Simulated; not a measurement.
# What PBE and CCSDT(Q) cost for BGeNH

BGeNH has 4 atoms, and is taken here with a charge of +1 and with spin multiplicity 3, which need not be its ground state. A run at the CCSDT(Q)/cc-pVDZ level (60 basis functions) took 1.7 min, on 1 thread of an Arm Neoverse V2.

Neighbour distances: B–Ge 2.03 Å, B–N 1.31 Å, Ge–H 1.59 Å. Single points, run with an electronic-structure code. Settings: cc-pVDZ (60 functions). Each one ran with 1 thread of an Arm Neoverse V2.

| Method | Energy (hartree) | Correlation energy (hartree) | Wall time | Notes |
| --- | --- | --- | --- | --- |
| PBE | −2156.27091 | – | 11 s | unrestricted |
| r²SCAN | −2156.62486 | – | 33 s | unrestricted; also forces |
| HF | −2154.63197 | – | 7.0 s | unrestricted |
| B3LYP | −2156.73342 | – | 13 s | unrestricted |
| CAM-B3LYP | −2156.75123 | – | 14 s | unrestricted |
| r²SCAN0 | −2156.59063 | – | 30 s | unrestricted |
| B2PLYP | −2156.18151 | – | 14 s | 16 frozen orbitals; unrestricted |
| MP2 | −2154.84016 | −0.21644 | 18 s | 16 frozen orbitals; restricted open-shell; also forces |
| RPA@PBE | −2155.05224 | −0.50075 | 16 s | 16 frozen orbitals; unrestricted |
| CCSD(T) | −2154.91686 | −0.30813 | 26 s | 16 frozen orbitals; restricted open-shell; density fitting |
| CCSDT(Q) | −2154.92159 | −0.31278 | 1.7 min | 16 frozen orbitals; restricted open-shell |

No ratio to PBE is drawn for the higher levels, because of different settings or searches for a lower state. Some correlated runs don't start from the lowest Hartree–Fock determinant. ⟨S²⟩ of the unrestricted determinant reaches 2.40, against 2.00 for a pure spin state. The T1 diagnostic reaches 0.072, so coupled cluster is less dependable here than usual.

The CCSDT(Q) run was launched with `dft run in.yaml --threads 1 --pin off --events-out ev --progress --plain --max-ram 2393MiB`.

Times are wall-clock times, each measured once on a host shared with other jobs, which makes it rough. The program was a development build of December 2026, and later builds may differ in speed. Unless noted, its times include a search for a lower state from other starts. The results hold for the settings shown, and need not be converged.
